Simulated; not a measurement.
# The cost of calculations on C3H7F2Ga

C3H7F2Ga (SMILES CC[CH2][Ga]([F])[F]) has 13 atoms, and is taken here as neutral and with spin multiplicity 3, which need not be its ground state. A run at the PBE0/def2-SVPD level (200 basis functions) needed 70 s, on 2 threads of an Intel Xeon at 2.5 GHz (Skylake/Cascade Lake). Every run below took under five minutes.

Neighbour distances: Ga–F 1.77 to 1.78 Å, Ga–C 1.96 Å, C–C 1.52 Å, C–H 1.10 Å. Single point, run with an electronic-structure code. Settings: def2-SVPD (200 functions); unrestricted. PBE0 took 70 s on 2 threads of an Intel Xeon at 2.5 GHz (Skylake/Cascade Lake). Result: energy −2241.89511 hartree.

Another geometry was used too. Neighbour distances: Ga–F 1.76 to 1.77 Å, Ga–C 2.06 Å, C–C 1.51 to 1.52 Å, C–H 1.09 to 1.10 Å. Single point, run with an electronic-structure code. Settings: def2-SVP (137 functions); unrestricted; no search from other starts. r²SCAN-D4 took 16 s on 2 threads of an Intel Xeon at 2.5 GHz (Skylake/Cascade Lake). Result: energy −2242.31215 hartree.

The PBE0/def2-SVPD run was launched with `dft run input.yaml --threads 2 --pin off --max-ram 4350MiB --events-out events.jsonl --progress --plain --runs-dir runs`.

Each time is the wall time of a single run on a shared host, where other jobs can slow it. The program was a development build of December 2026, and later builds may differ in speed. Unless noted, its times include a search for a lower state from other starts. Results belong to these settings; their convergence is not shown here.
